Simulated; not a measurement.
# What PBE and PBE0 cost for Cd9H24Te9

Cd9H24Te9 has 42 atoms, and is taken here as neutral and with spin multiplicity 1. A run at the PBE0-D4/def2-TZVP level (954 basis functions) took 9.5 s, on one NVIDIA H100 GPU and 4 threads of an AMD EPYC 7R13 (Zen 3), building on an earlier run.

Neighbour distances: Cd–Te 2.89 to 3.43 Å, Te–H 1.67 Å, Cd–H 1.68 to 1.70 Å. Single points, computed with an electronic-structure code. Settings: def2-TZVP (954 functions); no search from other starts; density fitting; core potential; started from an earlier run. Hardware for each run: one NVIDIA H100 GPU and 4 threads of an AMD EPYC 7R13 (Zen 3).

| Method | Energy (hartree) | HOMO–LUMO gap (eV) | Dipole (D) | Wall time | Notes |
| --- | --- | --- | --- | --- | --- |
| PBE-D4 | −3936.62470 | 2.78 | 5.15 | 11 s | also forces |
| r²SCAN-D4 | −3938.11770 | 3.12 | – | 9.5 s |  |
| PBE0-D4 | −3936.71896 | 4.44 | – | 9.5 s |  |

No ratio to PBE-D4 is drawn for r²SCAN-D4 or PBE0-D4, since the runs differ in settings.

The PBE0-D4 run was launched with `dft run in.yaml --threads 4 --pin off --events-out ev --progress --plain --max-ram 66560MiB --backend cuda --devices 0, --max-vram 37GiB`.

Times are wall-clock times, each measured once on a shared host, where other jobs can slow it. Other jobs may have used the GPU too. The times of the program are those of a development build of December 2026. The results hold for the settings shown, and need not be converged.
